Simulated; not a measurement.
# Timings for CH8Ge2OSi: r²SCAN, CCSD(T) and more

CH8Ge2OSi (SMILES O=[CH][GeH2][SiH2][GeH3]) has 13 atoms, and is taken here as neutral and with spin multiplicity 1. A run at the CCSD(T)/def2-SVP level (150 basis functions) finished in 1.9 min, on 2 threads of an Intel Xeon at 2.5 GHz (Skylake/Cascade Lake). Every run below took under five minutes.

Neighbour distances include: Ge–Si 2.40 Å, Ge–C 2.03 Å, C–O 1.20 Å, Ge–H 1.54 to 1.55 Å. Single points, computed with an electronic-structure code. Each one ran with 2 threads of an Intel Xeon at 2.5 GHz (Skylake/Cascade Lake).
- MP2 (def2-TZVPP, 312 functions; 25 frozen orbitals): 42 s; energy −4558.11963 hartree, correlation energy −1.03416 hartree
- CCSD(T) (def2-SVP, 150 functions; 25 frozen orbitals): 1.9 min; energy −4557.27108 hartree, correlation energy −0.95442 hartree

No ratio is drawn from the two times, since the runs differ in settings.

Another geometry was used too. Neighbour distances include: Ge–Si 2.34 to 2.35 Å, Ge–C 1.99 Å, C–O 1.20 Å, Ge–H 1.50 to 1.52 Å. Single point, run with an electronic-structure code. Settings: def2-SVP (150 functions); no search from other starts. r²SCAN-D4 took 5.4 s on 2 threads of an Intel Xeon at 2.5 GHz (Skylake/Cascade Lake). Result: energy −4560.80577 hartree, HOMO–LUMO gap 3.52 eV.

The CCSD(T)/def2-SVP run was launched with `dft run input.yaml --threads 2 --pin off --max-ram 5220MiB --events-out events.jsonl --progress --plain --runs-dir runs`.

Times are wall-clock times, each measured once on a shared host, where other jobs can slow it. The program was a development build of December 2026, and later builds may differ in speed. Unless noted, its times include a search for a lower state from other starts. The results hold for the settings shown, and need not be converged.
